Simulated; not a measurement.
How long does HSE06 take for Al48HO71F?

The system is a supercell of composition Al48HO71F. A run at the HSE06 level (121 atoms, 1×1×1 shifted k mesh) needed 34 s, on one NVIDIA GB300 GPU and 8 threads of an Arm Neoverse V2. Every run below took under a minute.

Cell: 121 atoms, edges of 9.548, 9.548 and 13.014 Å, angles of 90°, 90° and 120°, 8.49 Å³ per atom. Single point with forces, populations and analysis of states, run with an electronic-structure code. Settings: plane waves to 420 eV with PAW; a 1×1×1 shifted k mesh; no spin polarisation; symmetry off. HSE06 took 34 s on one NVIDIA GB300 GPU and 8 threads of an Arm Neoverse V2. Result: gap 7.16 eV, largest force 0.203 eV/Å.

Starting cell: 121 atoms, edges of 9.548, 9.548 and 13.014 Å, angles of 90°, 90° and 120°, 8.49 Å³ per atom. Its atoms' positions may differ from those above. Relaxation of the atoms, run with an electronic-structure code. Further output: populations. Settings: plane waves to 420 eV with PAW; a 1×1×1 shifted k mesh; no spin polarisation; symmetry off. PBEsol took 30 s on one NVIDIA GB300 GPU and 8 threads of an Arm Neoverse V2. Result: gap 5.36 eV.

The HSE06 run was launched with:
    dft run in.yaml --threads 8 --pin off --max-ram 118750MiB --runs-dir r --events-out ev --progress --plain --backend cuda --devices 0,

Each time is the wall time of a single run on a shared host, where other jobs can slow it. Other jobs may have used the GPU too. The program was a development build of December 2026, and later builds may differ in speed. Gaps lie between the cell's highest filled and lowest empty level on the k mesh. The 1×1×1 mesh is coarse, and a denser one would cost more. The results hold for the settings shown, and need not be converged.
